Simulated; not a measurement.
Li3F3: results and run times by method

Li3F3 has 6 atoms, and is taken here with a charge of +1 and with spin multiplicity 2. A run at the CCSD(T)/def2-TZVPP level (150 basis functions) finished in 94 s, on 4 threads of an Arm Neoverse V2, building on an earlier run. Every run below took under five minutes.

Neighbour distances: Li–F 1.71 Å, Li–Li 2.85 Å. Single points, run with an electronic-structure code. Settings: unrestricted; no search from other starts; started from an earlier run. Each run used 4 threads of an Arm Neoverse V2.

Method     Basis                       Energy (hartree)  Correlation energy (hartree)  Wall time  Notes
PBE-D4     def2-TZVP (135 functions)   −321.83103        –                             3.1 s
r²SCAN-D4  def2-TZVP (135 functions)   −322.03588        –                             7.5 s
PBE0-D4    def2-TZVP (135 functions)   −321.80783        –                             4.5 s
CCSD(T)    def2-TZVPP (150 functions)  −321.62159        −0.88097                      94 s       3 frozen orbitals

No ratio to PBE-D4/def2-TZVP is drawn for r²SCAN-D4/def2-TZVP, PBE0-D4/def2-TZVP or CCSD(T)/def2-TZVPP, because of different settings or a start from an earlier run.

The CCSD(T)/def2-TZVPP run was launched with:
    dft run in.yaml --threads 4 --pin off --events-out ev --progress --plain --max-ram 3916MiB

Each time is the wall time of a single run on a shared host, where other jobs can slow it. The times of the program are those of a development build of December 2026. Results belong to these settings; their convergence is not shown here.
